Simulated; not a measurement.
# How long does r²SCAN take for MgGa?

The system is a crystal of composition MgGa. A run at the r²SCAN level (4 atoms, 10×8×8 k mesh) took 2.0 min, on 1 thread of an Arm Neoverse N1. Every run below took under five minutes.

Cell: 4 atoms, space group Pmmn, edges of 3.251, 5.134 and 4.831 Å, angles of 90°, 20.15 Å³ per atom. Single points with forces, stress, Bader charges and fields on a grid, run with an electronic-structure code. Settings: plane waves to 500 eV with PAW; a 10×8×8 k mesh; no spin polarisation. Each run used 1 thread of an Arm Neoverse N1.

| Method | Gap (eV) | Pressure (GPa) | Largest force (eV/Å) | Wall time |
| --- | --- | --- | --- | --- |
| PBE | none | −0.4 | 0.100 | 81 s |
| r²SCAN | none | −2.2 | 0.092 | 2.0 min |

No cost ratio is given, since the runs differ in settings.

The r²SCAN run was launched with `dft run input.yaml --threads 1 --pin off --max-ram 2560MiB --backend cpu --events-out ev --progress --plain --runs-dir out`.

Times are wall-clock times, each measured once on a shared host, where other jobs can slow it. The program was a development build of December 2026, and later builds may differ in speed. The results hold for the settings shown, and need not be converged.
